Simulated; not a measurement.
# What BLYP and CCSD(T) cost for CH3AlOS

CH3AlOS has 7 atoms, and is taken here as neutral and with spin multiplicity 1. A run at the CCSD(T)/def2-TZVPP level (188 basis functions) took 32 s, on 2 threads of an Arm Neoverse V2. Every run below took under a minute.

Neighbour distances include: Al–S 2.15 Å, C–S 1.88 Å, Al–O 1.72 Å, Al–C 2.34 Å. Single points, computed with an electronic-structure code. Each one ran with 2 threads of an Arm Neoverse V2.

| Method | Basis | Energy (hartree) | Correlation energy (hartree) | HOMO–LUMO gap (eV) | Dipole (D) | Wall time | Notes |
| --- | --- | --- | --- | --- | --- | --- | --- |
| BLYP-D4 | def2-TZVPP (188 functions) | −755.86727 | – | 4.42 | – | 1.6 s |  |
| revPBE-D4 | def2-TZVPP (188 functions) | −755.73816 | – | 4.51 | – | 1.8 s |  |
| B97M-V | def2-TZVPP (188 functions) | −755.70455 | – | 4.94 | – | 8.5 s |  |
| r²SCAN-D4 | def2-TZVPP (188 functions) | −755.77200 | – | 5.04 | 0.73 | 4.7 s | also forces |
| HSE06-D4 | def2-TZVPP (188 functions) | −755.48809 | – | 5.61 | – | 2.6 s |  |
| LC-ωPBE | def2-TZVPP (188 functions) | −755.61215 | – | 11.05 | – | 2.2 s |  |
| PBE0-D4 | def2-TZVPP (188 functions) | −755.50723 | – | 6.37 | – | 2.4 s |  |
| PBE-QIDH | def2-TZVPP (188 functions) | −755.31260 | – | – | – | 4.1 s | 12 frozen orbitals |
| MP2 | def2-QZVPP (344 functions) | −754.77575 | −0.69925 | – | – | 12 s | 12 frozen orbitals |
| RPA@PBE | def2-TZVPP (188 functions) | −755.05880 | −1.05822 | – | – | 3.7 s | 12 frozen orbitals |
| CCSD(T) | def2-TZVPP (188 functions) | −754.75952 | −0.70663 | – | – | 32 s | 12 frozen orbitals |

With matching settings and hardware, PBE-QIDH/def2-TZVPP took about 2.5 times as long as BLYP-D4/def2-TZVPP, RPA@PBE/def2-TZVPP about 2.2 times and CCSD(T)/def2-TZVPP about 19 times. No ratio to BLYP-D4/def2-TZVPP is drawn for r²SCAN-D4/def2-TZVPP or MP2/def2-QZVPP, since the runs differ in settings.

The CCSD(T)/def2-TZVPP run was launched with `dft run in.yaml --threads 2 --pin off --events-out ev --progress --plain --max-ram 4352MiB`.

Each time is the wall time of a single run on a shared host, where other jobs can slow it. The times of the program are those of a development build of December 2026. Unless noted, its times include a search for a lower state from other starts. Results belong to these settings; their convergence is not shown here.
